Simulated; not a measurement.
# The cost of calculations on CH7BFGaSi

CH7BFGaSi (SMILES [BH2][GaH][CH2][SiH2]F) has 12 atoms, and is taken here as neutral and with spin multiplicity 1. A run at the CCSD(T)/def2-TZVPP level (281 basis functions) took 6.7 min, on 4 threads of an Arm Neoverse V1. Every run below took under ten minutes.

Neighbour distances include: Ga–C 2.02 Å, Ga–B 2.07 Å, Si–F 1.64 Å, Si–C 1.83 Å. Single points, computed with an electronic-structure code. Hardware for each run: 4 threads of an Arm Neoverse V1.

| Method | Basis | Energy (hartree) | Correlation energy (hartree) | HOMO–LUMO gap (eV) | Dipole (D) | Wall time | Notes |
| --- | --- | --- | --- | --- | --- | --- | --- |
| PBE-D4 | def2-TZVPP (281 functions) | −2380.81355 | – | 3.89 | 1.74 | 4.1 s | also forces |
| r²SCAN-D4 | def2-TZVPP (281 functions) | −2381.33537 | – | 4.39 | 1.72 | 8.5 s | also forces |
| PBE0-D4 | def2-TZVPP (281 functions) | −2380.90025 | – | 5.82 | – | 5.5 s |  |
| ωB97M-V | def2-TZVPP (281 functions) | −2381.25893 | – | 9.62 | 1.70 | 19 s | also forces |
| ωB97X-V | def2-TZVPP (281 functions) | −2381.18485 | – | 10.02 | – | 12 s |  |
| B2PLYP | def2-TZVPP (281 functions) | −2380.84782 | – | – | – | 8.5 s | 17 frozen orbitals |
| MP2 | def2-QZVPP (540 functions) | −2379.59245 | −1.18358 | – | – | 41 s | 17 frozen orbitals |
| CCSD(T) | def2-TZVPP (281 functions) | −2379.31228 | −0.96063 | – | – | 6.7 min | 17 frozen orbitals |

At the same numerical settings on the same kind of machine, r²SCAN-D4/def2-TZVPP took about 2.1 times as long as PBE-D4/def2-TZVPP, and ωB97M-V/def2-TZVPP about 4.6 times. No ratio to PBE-D4/def2-TZVPP is drawn for the other higher levels, since the runs differ in settings.

The CCSD(T)/def2-TZVPP run was launched with `dft run in.yaml --threads 4 --pin off --events-out ev --progress --plain --max-ram 10444MiB`.

Each time is the wall time of a single run on a host shared with other jobs, which makes it rough. The times of the program are those of a development build of December 2026. Unless noted, its times include a search for a lower state from other starts. The results hold for the settings shown, and need not be converged.
